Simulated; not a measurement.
# VP4 at 2 levels of theory: results, times and hardware

The system is a crystal of composition VP4. A relaxation of cell and atoms at the r²SCAN level (10 atoms, 8×8×8 k mesh) finished in 1.8 min, on 4 threads of an Arm Neoverse V2.

Starting cell: 10 atoms, space group C2/c, edges of 6.072, 6.072 and 5.845 Å, angles of 98.7°, 98.7° and 128.9°, 15.71 Å³ per atom. Relaxations of cell and atoms, computed with an electronic-structure code. Settings: an 8×8×8 k mesh; no spin polarisation.

| Method | Basis | Relaxed volume (Å³/atom) | Gap (eV) | Wall time | Hardware |
| --- | --- | --- | --- | --- | --- |
| PBE | PAW, 420 eV | 15.87 | none | 44 s | 4 threads, Intel Xeon 6975P-C (Granite Rapids) |
| r²SCAN | PAW, 500 eV | 15.75 | none | 1.8 min | 4 threads, Arm Neoverse V2 |

No ratio is drawn from the two times, since the runs differ in hardware and settings.

The r²SCAN run was launched with `dft run input.yaml --threads 4 --pin off --max-ram 8192MiB --backend cpu --events-out ev --progress --plain --runs-dir out`.

Times are wall-clock times, each measured once on a host shared with other jobs, which makes it rough. The program was a development build of December 2026, and later builds may differ in speed. Results belong to these settings; their convergence is not shown here.
